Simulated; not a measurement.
# How long does r²SCAN take for Cu2P?

The system is a crystal of composition Cu2P. A relaxation of cell and atoms at the r²SCAN level (6 atoms, 10×10×6 k mesh) finished in 3.2 min, on 1 thread of an Arm Neoverse V2. Every run below took under five minutes.

Starting cell: 6 atoms, space group P4/nmm, edges of 3.680, 3.680 and 5.664 Å, angles of 90°, 12.79 Å³ per atom. Relaxation of cell and atoms, computed with an electronic-structure code. Settings: plane waves to 500 eV with PAW; a 10×10×6 k mesh; no spin polarisation. r²SCAN took 3.2 min on 1 thread of an Arm Neoverse V2. Result: relaxed volume 12.78 Å³/atom, no gap.

Starting cell: 6 atoms, space group P4/nmm, edges of 3.648, 3.648 and 5.638 Å, angles of 90°, 12.50 Å³ per atom. Relaxation of cell and atoms, run with an electronic-structure code. Settings: plane waves to 420 eV with PAW; a 10×10×6 k mesh; no spin polarisation. PBEsol took 94 s on 1 thread of an Arm Neoverse V1. Result: relaxed volume 12.50 Å³/atom, no gap.

The r²SCAN run was launched with `dft run input.yaml --threads 1 --pin off --max-ram 2560MiB --backend cpu --events-out ev --progress --plain --runs-dir out`.

Times are wall-clock times, each measured once on a shared host, where other jobs can slow it. The program was a development build of December 2026, and later builds may differ in speed. The results hold for the settings shown, and need not be converged.
